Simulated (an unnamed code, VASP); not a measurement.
# What r²SCAN cost for Ge7P

The system is a crystal of composition Ge7P. A run at the r²SCAN level (16 atoms, 6×6×6 k mesh) needed 1.8 min in the unnamed code, on 1 thread of an Intel Xeon 6975P-C (Granite Rapids).

Starting cell: 16 atoms, space group R-3m, edges of 7.957 Å, angles of 59.9°, 22.24 Å³ per atom. Relaxation of cell and atoms, computed with VASP 6.6.1. Settings: plane waves to 500 eV with PAW (Ge_d, P); a 3×3×3 k mesh; no spin polarisation; PBE. Result: relaxed volume 23.78 Å³/atom, no gap.

Another cell: 16 atoms, space group R-3m, edges of 8.281 Å, angles of 57.7°, 23.79 Å³ per atom. Single point with forces and stress, computed with the unnamed code. Settings: plane waves to 500 eV with PAW; a 6×6×6 k mesh; no spin polarisation. r²SCAN took 1.8 min on 1 thread of an Intel Xeon 6975P-C (Granite Rapids). Result: no gap, pressure −2.7 GPa, largest force 0.283 eV/Å.

The r²SCAN run was launched with `dft run input.yaml --threads 1 --pin off --max-ram 2560MiB --backend cpu --events-out ev --progress --plain --runs-dir out`.

Times are wall-clock times, each measured once on a host shared with other jobs, which makes it rough. The unnamed code was a development build of December 2026, and later builds may differ in speed. The results hold for the settings shown, and need not be converged.
